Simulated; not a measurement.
# Timings for C4H12Ge: PBE, CCSD(T) and more

C4H12Ge has 17 atoms, and is taken here with a charge of −1 and with spin multiplicity 2. A run at the CCSD(T)/def2-SVP level (148 basis functions) finished in 87 s, on 8 threads of an Arm Neoverse V1. Every run below took under five minutes.

Neighbour distances: Ge–C 2.03 Å, C–C 1.53 to 1.54 Å, Ge–H 1.59 to 1.73 Å, C–H 1.10 to 1.11 Å. Single points, run with an electronic-structure code. Settings: def2-SVP (148 functions); unrestricted. Hardware for each run: 8 threads of an Arm Neoverse V1.

| Method | Energy (hartree) | Correlation energy (hartree) | Wall time | Notes |
| --- | --- | --- | --- | --- |
| PBE | −2235.65668 | – | 1.8 s |  |
| SVWN5 | −2231.52825 | – | 0.97 s |  |
| r²SCAN | −2236.10290 | – | 3.9 s |  |
| HF | −2233.35551 | – | 1.2 s |  |
| B3LYP | −2236.26434 | – | 2.4 s |  |
| PBE0-D4 | −2235.76457 | – | 2.6 s |  |
| ωB97M-V | −2235.97256 | – | 9.6 s |  |
| B2PLYP | −2235.62186 | – | 3.3 s | 13 frozen orbitals |
| MP2 | −2234.19200 | −0.83648 | 1.4 s | 13 frozen orbitals |
| RPA@PBE | −2234.69901 | −1.39826 | 4.2 s | 13 frozen orbitals |
| CCSD(T) | −2234.28849 | −0.93297 | 87 s | 13 frozen orbitals |

No ratio to PBE is drawn for the higher levels, because of different settings or searches for a lower state. MP2 gives 90 % of the correlation energy of CCSD(T).

The CCSD(T) run was launched with `dft run input.yaml --threads 8 --pin off --max-ram 17400MiB --events-out events.jsonl --progress --plain --runs-dir runs`.

Times are wall-clock times, each measured once on a host shared with other jobs, which makes it rough. The program was a development build of December 2026, and later builds may differ in speed. Unless noted, its times include a search for a lower state from other starts. Results belong to these settings; their convergence is not shown here.
